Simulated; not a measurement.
# What PBE and HSE06 cost for MgSi48C48

The system is a supercell of composition MgSi48C48 with a charge of +1 per cell. A run at the HSE06 level (97 atoms, 1×1×1 shifted k mesh) took 54 s, on one NVIDIA H100 GPU and 5 threads of an AMD EPYC 7R13 (Zen 3), building on an earlier run.

Cell: 97 atoms, edges of 10.718, 10.718 and 10.129 Å, angles of 90°, 90° and 120°, 10.39 Å³ per atom. Single points with forces, run with an electronic-structure code. Settings: spin-polarised; total moment held. Hardware for each run: one NVIDIA H100 GPU and 5 threads of an AMD EPYC 7R13 (Zen 3).

| Method | Basis | k mesh | Gap (eV) | Largest force (eV/Å) | Net moment (μB) | Wall time | Notes |
| --- | --- | --- | --- | --- | --- | --- | --- |
| PBE | PAW (an earlier set), 420 eV | 2×2×2 shifted | none | 0.208 | 1.00 | 30 s | started from an earlier run; also populations, field gradients and analysis of states |
| r²SCAN | PAW (an earlier set), 500 eV | 1×1×1 shifted | 0.09 | 0.115 | 1.00 | 17 s |  |
| HSE06 | PAW (an earlier set), 420 eV | 1×1×1 shifted | – | 0.099 | – | 54 s | started from an earlier run; also populations, field gradients and analysis of states |

No ratio to PBE is drawn for r²SCAN or HSE06, since the runs differ in settings. At one k point in this cell, the results of HSE06 may be off.

Times are wall-clock times, each measured once on a shared host, where other jobs can slow it. Other jobs may have used the GPU too. The times of the program are those of a development build of December 2026. With spin, its times can include a search for a lower state. Gaps lie between the cell's highest filled and lowest empty level on the k mesh. Results belong to these settings; their convergence is not shown here.
